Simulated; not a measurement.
# Timings for Mo2S4: PBE, CCSD(T) and more

Mo2S4 has 6 atoms, and is taken here as neutral and with spin multiplicity 5, which need not be its ground state. A run at the CCSD(T)/def2-SVP level (134 basis functions) needed 2.8 min, on 4 threads of an Arm Neoverse V1, building on an earlier run. Every run below took under five minutes.

Neighbour distances: Mo–Mo 2.97 Å, Mo–S 2.10 to 2.30 Å. Single points, run with an electronic-structure code. Settings: unrestricted; no search from other starts. Each run used 4 threads of an Arm Neoverse V1.

| Method | Basis | Energy (hartree) | Correlation energy (hartree) | Wall time | Notes |
| --- | --- | --- | --- | --- | --- |
| PBE-D4 | def2-TZVP (228 functions) | −1728.86459 | – | 8.5 s | core potential; started from an earlier run |
| r²SCAN-D4 | def2-TZVP (228 functions) | −1729.43370 | – | 23 s | core potential; started from an earlier run |
| HF | STO-3G (90 functions) | −9444.90606 | – | 10 s |  |
| CAM-B3LYP-D4 | def2-TZVP (228 functions) | −1729.35461 | – | 35 s | core potential; started from an earlier run |
| PBE0-D4 | def2-TZVP (228 functions) | −1728.87037 | – | 20 s | core potential; started from an earlier run |
| PBE-QIDH | def2-TZVP (228 functions) | −1728.31892 | – | 33 s | 20 frozen orbitals; core potential; started from an earlier run |
| MP2 | def2-TZVP (228 functions) | −1726.88722 | −1.48427 | 16 s | 20 frozen orbitals; core potential; started from an earlier run |
| CCSD(T) | def2-SVP (134 functions) | −1726.05999 | −1.25610 | 2.8 min | 20 frozen orbitals; core potential; started from an earlier run |

No ratio to PBE-D4/def2-TZVP is drawn for the higher levels, because of different settings or a start from an earlier run. ⟨S²⟩ of the unrestricted determinant reaches 8.38, against 6.00 for a pure spin state. The T1 diagnostic reaches 0.062, so coupled cluster is less dependable here than usual.

The CCSD(T)/def2-SVP run was launched with `dft run in.yaml --threads 4 --pin off --events-out ev --progress --plain --max-ram 4787MiB`.

Each time is the wall time of a single run on a shared host, where other jobs can slow it. The times of the program are those of a development build of December 2026. Results belong to these settings; their convergence is not shown here.
